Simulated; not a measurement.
BSiH4OF: results and run times by method

BSiH4OF (SMILES BO[SiH2]F) has 8 atoms, and is taken here as neutral and with spin multiplicity 1. A run at the CCSD(T)/def2-TZVPP level (191 basis functions) took 55 s, on 2 threads of an Arm Neoverse V1. Every run below took under a minute.

Neighbour distances include: Si–F 1.59 Å, Si–O 1.64 Å, B–O 1.35 Å, Si–H 1.47 to 1.48 Å. Single points, run with an electronic-structure code. Each run used 2 threads of an Arm Neoverse V1.

Method        Basis                       Energy (hartree)  Correlation energy (hartree)  HOMO–LUMO gap (eV)  Dipole (D)  Wall time  Notes
LDA           def2-TZVPP (191 functions)  −489.39468        –                             5.09                –           1.1 s
revPBE-D4     def2-TZVPP (191 functions)  −491.92205        –                             5.41                –           1.9 s
B97M-V        def2-TZVPP (191 functions)  −491.92375        –                             6.06                –           9.0 s
r²SCAN-D4     def2-TZVPP (191 functions)  −491.92427        –                             6.09                1.21        4.5 s      also forces
CAM-B3LYP-D4  def2-TZVPP (191 functions)  −492.00094        –                             10.41               –           3.0 s
HSE06-D4      def2-TZVPP (191 functions)  −491.69312        –                             7.06                –           3.0 s
PBE0-D4       def2-TZVPP (191 functions)  −491.70950        –                             7.85                –           2.7 s
B2PLYP        def2-TZVPP (191 functions)  −491.80452        –                             –                   –           4.5 s      8 frozen orbitals
MP2           def2-QZVPP (361 functions)  −491.28633        −0.76395                      –                   –           15 s       8 frozen orbitals
RPA@PBE       def2-TZVPP (191 functions)  −491.59865        −1.14810                      –                   –           4.2 s      8 frozen orbitals
CCSD(T)       def2-TZVPP (191 functions)  −491.25781        −0.75538                      –                   –           55 s       8 frozen orbitals

At the same numerical settings on the same kind of machine, B2PLYP/def2-TZVPP took about 3.9 times as long as LDA/def2-TZVPP, RPA@PBE/def2-TZVPP about 3.6 times and CCSD(T)/def2-TZVPP about 47 times. No ratio to LDA/def2-TZVPP is drawn for r²SCAN-D4/def2-TZVPP or MP2/def2-QZVPP, since the runs differ in settings.

The CCSD(T)/def2-TZVPP run was launched with:
    dft run in.yaml --threads 2 --pin off --events-out ev --progress --plain --max-ram 4352MiB

Times are wall-clock times, each measured once on a shared host, where other jobs can slow it. The program was a development build of December 2026, and later builds may differ in speed. Unless noted, its times include a search for a lower state from other starts. Results belong to these settings; their convergence is not shown here.
